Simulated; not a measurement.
# How long does HSE06 take for Cu16In15GaS32?

The system is a periodic cell of composition Cu16In15GaS32. A run at the HSE06 level (64 atoms, 1×1×1 k mesh) took 40 s, on one NVIDIA GB300 GPU and 8 threads of an Arm Neoverse V2. Every run below took under a minute.

Cell: 64 atoms, edges of 10.936, 10.936 and 11.017 Å, angles of 90°, 20.59 Å³ per atom. Single points with forces, populations and analysis of states, computed with an electronic-structure code. Settings: a 1×1×1 k mesh; no spin polarisation. Each one ran with one NVIDIA GB300 GPU and 8 threads of an Arm Neoverse V2.
- r²SCAN (plane waves to 500 eV with PAW): 5.5 s; gap 0.39 eV, largest force 0.375 eV/Å
- HSE06 (plane waves to 420 eV with PAW): 40 s; gap 1.25 eV, largest force 0.693 eV/Å

No cost ratio is given, since the runs differ in settings.

The HSE06 run was launched with `dft run in.yaml --threads 8 --pin off --max-ram 118750MiB --runs-dir r --events-out ev --progress --plain --backend cuda --devices 0,`.

Times are wall-clock times, each measured once on a host shared with other jobs, which makes it rough. Other jobs may have used the GPU too. The times of the program are those of a development build of December 2026. Gaps are read on the k mesh, which can miss the band edges. The results hold for the settings shown, and need not be converged.
